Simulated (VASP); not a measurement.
# What PBE and r²SCAN cost for Sb2TeO5

The system is a crystal of composition Sb2TeO5. A run at the r²SCAN level (8 atoms, 10×10×10 k mesh) needed 2.4 h in VASP, with 1 MPI rank on an AMD EPYC (Zen 5).

Cell: 8 atoms, space group Fmm2, edges of 9.346, 4.129 and 9.238 Å, angles of 78.6°, 25.7° and 75.7°, 18.67 Å³ per atom. Single points with forces, stress and fields on a grid, run with VASP 6.6.1. Settings: a 10×10×10 k mesh; no spin polarisation.

| Method | Basis | Gap (eV) | Pressure (GPa) | Largest force (eV/Å) | Wall time | Hardware |
| --- | --- | --- | --- | --- | --- | --- |
| PBE | PAW (O, Sb, Te), 600 eV | 0.32 | −0.2 | 0.122 | 44 min | 1 MPI rank, Intel Xeon (Emerald Rapids) |
| r²SCAN | PAW (O, Sb, Te), 660 eV | 0.44 | −4.2 | 0.680 | 2.4 h | 1 MPI rank, AMD EPYC (Zen 5) |

No cost ratio is given, since the runs differ in hardware and settings. The time of r²SCAN includes a first step with PBE, which took 34 min.

Each step of the r²SCAN run was launched with `mpirun -np 1 vasp_std > vasp.out`.

Each time is the wall time of a single run on a host shared with other jobs, which makes it rough. Gaps are read on the k mesh, which can miss the band edges. Results belong to these settings; their convergence is not shown here.
